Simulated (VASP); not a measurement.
# NaF at 3 levels of theory: results, times and hardware

The system is a periodic cell of composition NaF. A run at the HSE06 level (64 atoms, 1×1×1 k mesh) needed 5.1 min in VASP, on one NVIDIA H100 GPU and 1 MPI rank on an Intel Xeon Platinum 8481C (Sapphire Rapids).

Cell: 64 atoms, space group Fm-3m, edges of 9.260 Å, angles of 90°, 12.41 Å³ per atom. Single points with fields on a grid, computed with VASP 6.6.1. Settings: no spin polarisation.
- PBEsol (plane waves to 520 eV with PAW (F, Na_pv); 1×1×1 mesh): 5.0 min with 1 MPI rank on an Intel Xeon Platinum 8488C (Sapphire Rapids); gap 6.17 eV, pressure 0.0 GPa
- r²SCAN (plane waves to 770 eV with PAW (F, Na_pv); 1×1×1 shifted mesh; symmetry off): 51 min with 1 MPI rank on an AMD EPYC (Zen 5); gap 7.77 eV, pressure −1.4 GPa
- HSE06 (plane waves to 520 eV with PAW (F, Na_pv); 1×1×1 mesh; PRECFOCK = Fast): 5.1 min on one NVIDIA H100 GPU and 1 MPI rank on an Intel Xeon Platinum 8481C (Sapphire Rapids); gap 8.48 eV, pressure 0.3 GPa

No ratio to PBEsol is drawn for r²SCAN or HSE06, since the runs differ in hardware or settings. The gap is 2.31 eV wider with HSE06 than with PBEsol. The times of r²SCAN and HSE06 include a first step with PBE, which took 10 min and 69 s.

Each step of the HSE06 run was launched with `mpirun -np 1 vasp_gam > vasp.out`.

Times are wall-clock times, each measured once on a host shared with other jobs, which makes it rough. Other jobs may have used the GPU too. Gaps are read on the k mesh, which can miss the band edges. The results hold for the settings shown, and need not be converged.
